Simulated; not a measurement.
# The cost of calculations on Ge48Si2H22

The system is a slab of composition Ge48Si2H22. A run at the HSE06-D3(BJ) level (72 atoms, 1×1×1 k mesh) finished in 22 s, on one NVIDIA H100 GPU and 4 threads of an AMD EPYC 7R13 (Zen 3). Every run below took under a minute.

Cell: 72 atoms, edges of 11.316, 11.316 and 23.742 Å, angles of 90°. Single points, run with an electronic-structure code. Settings: a 1×1×1 k mesh; no spin polarisation. Each run used one NVIDIA H100 GPU and 4 threads of an AMD EPYC 7R13 (Zen 3).

| Method | Basis | Gap (eV) | Largest force (eV/Å) | Wall time | Notes |
| --- | --- | --- | --- | --- | --- |
| PBE | PAW, 420 eV | 0.60 | 0.273 | 2.4 s | also forces |
| PBEsol | PAW, 420 eV | 0.57 | 0.294 | 4.8 s | also forces |
| r²SCAN | PAW, 500 eV | 0.75 | 0.351 | 7.3 s | also forces |
| HSE06-D3(BJ) | PAW, 420 eV | 1.11 | – | 22 s |  |

No ratio to PBE is drawn for r²SCAN or HSE06-D3(BJ), since the runs differ in settings. From PBE to HSE06-D3(BJ) the gap goes from 0.60 to 1.11 eV.

Each time is the wall time of a single run on a shared host, where other jobs can slow it. Other jobs may have used the GPU too. The times of the program are those of a development build of December 2026. Gaps lie between the cell's highest filled and lowest empty level on the k mesh. Results belong to these settings; their convergence is not shown here.
